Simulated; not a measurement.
# What LDA and HSE06 cost for Sn2Se2

The system is a sheet of composition Sn2Se2. A run at the HSE06 level (4 atoms, 8×8×1 k mesh) took 7.3 min, on 4 threads of an AMD EPYC 9R14 (Zen 4). Every run below took under ten minutes.

Cell: 4 atoms, edges of 4.190, 4.460 and 29.601 Å, angles of 90°. Single points, run with an electronic-structure code. Settings: no spin polarisation. Each one ran with 4 threads of an AMD EPYC 9R14 (Zen 4).

| Method | Basis | k mesh | Gap (eV) | Wall time | Notes |
| --- | --- | --- | --- | --- | --- |
| LDA | PAW, 420 eV | 10×10×1 | 0.90 | 11 s |  |
| r²SCAN | PAW, 500 eV | 10×10×1 | 1.25 | 20 s |  |
| HSE06 | PAW, 420 eV | 8×8×1 | 1.57 | 7.3 min | also fields on a grid |

No ratio to LDA is drawn for r²SCAN or HSE06, since the runs differ in settings.

The HSE06 run was launched with `dft run input.yaml --threads 4 --pin off --max-ram 16384MiB --backend cpu --events-out ev --progress --plain --runs-dir out`.

Each time is the wall time of a single run on a shared host, where other jobs can slow it. The program was a development build of December 2026, and later builds may differ in speed. Gaps are read on the k mesh, which can miss the band edges. The results hold for the settings shown, and need not be converged.
